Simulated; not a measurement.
# What HF and r²SCAN cost for C6H7Al

C6H7Al (SMILES C#C[CH]1CC=[CH][AlH]1) has 14 atoms, and is taken here as neutral and with spin multiplicity 1. A run at the r²SCAN-D4/def2-SVP level (137 basis functions) finished in 1.9 s, on 4 threads of an Arm Neoverse V1.

Neighbour distances: Al–C 1.96 to 2.02 Å, C–C 1.20 to 1.55 Å, Al–H 1.54 Å, C–H 1.05 to 1.10 Å. Single points, computed with an electronic-structure code. Each one ran with 4 threads of an Arm Neoverse V1.
- r²SCAN-D4 (def2-SVP, 137 functions; no search from other starts): 1.9 s; energy −474.75953 hartree
- HF (STO-3G, 46 functions): 0.18 s; energy −467.42246 hartree

No cost ratio is given, since the runs differ in settings.

The r²SCAN-D4/def2-SVP run was launched with `dft run input.yaml --threads 4 --pin off --max-ram 7830MiB --events-out events.jsonl --progress --plain --runs-dir runs`.

Each time is the wall time of a single run on a shared host, where other jobs can slow it. The times of the program are those of a development build of December 2026. Unless noted, its times include a search for a lower state from other starts. Results belong to these settings; their convergence is not shown here.
